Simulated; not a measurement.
# Timings for GaGe2H3: PBE0 and CCSD(T)

GaGe2H3 has 6 atoms, and is taken here as neutral and with spin multiplicity 1. A run at the CCSD(T)/def2-TZVP level (162 basis functions) took 57 s, on 2 threads of an Arm Neoverse V2. Every run below took under a minute.

Neighbour distances: Ge–Ge 2.42 Å, Ga–Ge 2.69 Å, Ge–H 1.77 Å, Ga–H 1.58 Å. Single points, run with an electronic-structure code. Hardware for each run: 2 threads of an Arm Neoverse V2.

| Method | Basis | Energy (hartree) | Correlation energy (hartree) | HOMO–LUMO gap (eV) | Dipole (D) | Wall time | Notes |
| --- | --- | --- | --- | --- | --- | --- | --- |
| PBE0 | def2-TZVPD (189 functions) | −6079.85597 | – | 3.75 | 0.40 | 7.5 s | also forces |
| CCSD(T) | def2-TZVP (162 functions) | −6076.42866 | −0.75228 | – | – | 57 s | 27 frozen orbitals |

No cost ratio is given, since the runs differ in settings.

The CCSD(T)/def2-TZVP run was launched with `dft run input.yaml --threads 2 --pin off --max-ram 4350MiB --events-out events.jsonl --progress --plain --runs-dir runs`.

Times are wall-clock times, each measured once on a shared host, where other jobs can slow it. The program was a development build of December 2026, and later builds may differ in speed. Unless noted, its times include a search for a lower state from other starts. The results hold for the settings shown, and need not be converged.
